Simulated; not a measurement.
# How long does CCSD(T) take for ZnHSO?

ZnHSO has 4 atoms, and is taken here with a charge of −1 and with spin multiplicity 1. A run at the CCSD(T)/def2-TZVPPD level (175 basis functions) finished in 19 s, on 2 threads of an Arm Neoverse V1. Every run below took under a minute.

Neighbour distances: Zn–S 2.08 Å, Zn–O 1.84 Å, O–H 0.96 Å. Single points, run with an electronic-structure code. Settings: def2-TZVPPD (175 functions). Each one ran with 2 threads of an Arm Neoverse V1.

| Method | Energy (hartree) | Correlation energy (hartree) | HOMO–LUMO gap (eV) | Wall time | Notes |
| --- | --- | --- | --- | --- | --- |
| PBE-D4 | −2253.06591 | – | – | 2.1 s |  |
| r²SCAN-D4 | −2253.50045 | – | – | 4.8 s |  |
| B3LYP-D4 | −2253.65054 | – | – | 3.1 s |  |
| PBE0-D4 | −2253.10750 | – | 4.06 | 2.9 s |  |
| ωB97M-V | −2253.43561 | – | – | 11 s |  |
| CCSD(T) | −2251.85348 | −0.94338 | – | 19 s | 15 frozen orbitals |

With matching settings and hardware, r²SCAN-D4 took about 2.3 times as long as PBE-D4, ωB97M-V about 5.0 times and CCSD(T) about 9.0 times.

The CCSD(T) run was launched with `dft run in.yaml --threads 2 --pin off --events-out ev --progress --plain --max-ram 4352MiB`.

Times are wall-clock times, each measured once on a shared host, where other jobs can slow it. The times of the program are those of a development build of December 2026. Unless noted, its times include a search for a lower state from other starts. Results belong to these settings; their convergence is not shown here.
